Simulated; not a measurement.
# The cost of calculations on C2H4B2

C2H4B2 has 8 atoms, and is taken here as neutral and with spin multiplicity 1. A run at the CCSD(T)/def2-TZVPP level (180 basis functions) took 26 s, on 2 threads of an Arm Neoverse V2. Every run below took under a minute.

Neighbour distances: C–C 1.23 Å, B–C 1.48 Å, B–H 1.19 Å. Single points, run with an electronic-structure code. Settings: def2-TZVPP (180 functions). Each one ran with 2 threads of an Arm Neoverse V2.
- PBE-D4: 1.3 s; energy −128.08213 hartree
- r²SCAN-D4: 2.5 s; energy −128.19010 hartree
- B3LYP-D4: 1.8 s; energy −128.30349 hartree
- PBE0-D4: 1.7 s; energy −128.10044 hartree, HOMO–LUMO gap 6.15 eV
- ωB97M-V: 5.5 s; energy −128.20954 hartree
- CCSD(T) (4 frozen orbitals): 26 s; energy −127.95571 hartree, correlation energy −0.54654 hartree

On like hardware and at like settings, r²SCAN-D4 took about 1.9 times as long as PBE-D4, ωB97M-V about 4.2 times and CCSD(T) about 20 times.

The CCSD(T) run was launched with `dft run in.yaml --threads 2 --pin off --events-out ev --progress --plain --max-ram 4352MiB`.

Times are wall-clock times, each measured once on a shared host, where other jobs can slow it. The times of the program are those of a development build of December 2026. Unless noted, its times include a search for a lower state from other starts. Results belong to these settings; their convergence is not shown here.
